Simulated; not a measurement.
# How long does BHLYP take for AlH2F2?

AlH2F2 has 5 atoms, and is taken here as neutral and with spin multiplicity 2. A geometry optimisation at the BHLYP-D4/def2-SVP level (56 basis functions) finished in 35 s, on 1 thread of an Arm Neoverse V1. Every run below took under a minute.

Neighbour distances at the start: F–F 1.30 Å, Al–H 1.59 Å. No bond of normal length joins AlH2 and F2, which come within 2.90 Å. Geometry optimisation, computed with an electronic-structure code. Settings: def2-SVP (56 functions); unrestricted. BHLYP-D4 took 35 s on 1 thread of an Arm Neoverse V1. Result: energy −442.95507 hartree, dipole 1.72 D.

Neighbour distances at the start: F–F 1.35 Å, Al–H 1.61 Å. No bond of normal length joins AlH2 and F2, which come within 2.88 Å. Geometry optimisation, computed with an electronic-structure code. Settings: def2-SVP (56 functions); unrestricted. PBE-D4 took 27 s on 1 thread of an Arm Neoverse V1. Result: energy −442.67319 hartree, dipole 2.59 D.

The BHLYP-D4 run was launched with `dft run input.yaml --threads 1 --pin off --max-ram 2048MiB --backend cpu --events-out ev --progress --plain --runs-dir out`.

Each time is the wall time of a single run on a shared host, where other jobs can slow it. The times of the program are those of a development build of December 2026. Unless noted, its times include a search for a lower state from other starts. Results belong to these settings; their convergence is not shown here.
